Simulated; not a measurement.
# C5H11CuSSe: results and run times by method

C5H11CuSSe has 19 atoms, and is taken here as neutral and with spin multiplicity 1. A run at the RPA@PBE/def2-SVP level (206 basis functions) needed 9.0 s, on 4 threads of an Arm Neoverse V2, building on an earlier run. Every run below took under a minute.

Neighbour distances include: Cu–Se 2.25 Å, Cu–S 2.21 Å, C–Se 1.99 Å, C–S 1.86 to 1.88 Å. Single points, run with an electronic-structure code. Settings: no search from other starts. Each one ran with 4 threads of an Arm Neoverse V2.

| Method | Basis | Energy (hartree) | Correlation energy (hartree) | HOMO–LUMO gap (eV) | Wall time | Notes |
| --- | --- | --- | --- | --- | --- | --- |
| PBE-D4 | def2-SVP (206 functions) | −4635.64650 | – | 2.52 | 4.1 s | started from an earlier run |
| r²SCAN-D4 | def2-TZVP (351 functions) | −4637.40938 | – | 2.88 | 16 s | started from an earlier run |
| HF | 6-31G (134 functions) | −4631.28091 | – | 9.69 | 2.0 s |  |
| B3LYP-D4 | 6-31G (134 functions) | −4636.82079 | – | 4.12 | 4.2 s |  |
| PBE0-D4 | def2-SVP (206 functions) | −4635.79531 | – | 4.47 | 6.5 s | started from an earlier run |
| PBE-QIDH | def2-TZVP (351 functions) | −4635.93984 | – | – | 26 s | 28 frozen orbitals; started from an earlier run |
| MP2 | def2-SVP (206 functions) | −4632.70735 | −1.41167 | – | 6.0 s | 28 frozen orbitals; started from an earlier run |
| RPA@PBE | def2-SVP (206 functions) | −4633.35905 | −2.15701 | – | 9.0 s | 28 frozen orbitals; started from an earlier run |

At the same numerical settings on the same kind of machine, B3LYP-D4/6-31G took about 2.1 times as long as HF/6-31G. No ratio to HF/6-31G is drawn for the other higher levels, since the runs differ in settings.

The RPA@PBE/def2-SVP run was launched with `dft run in.yaml --threads 4 --pin off --events-out ev --progress --plain --max-ram 4787MiB`.

Each time is the wall time of a single run on a host shared with other jobs, which makes it rough. The program was a development build of December 2026, and later builds may differ in speed. The results hold for the settings shown, and need not be converged.
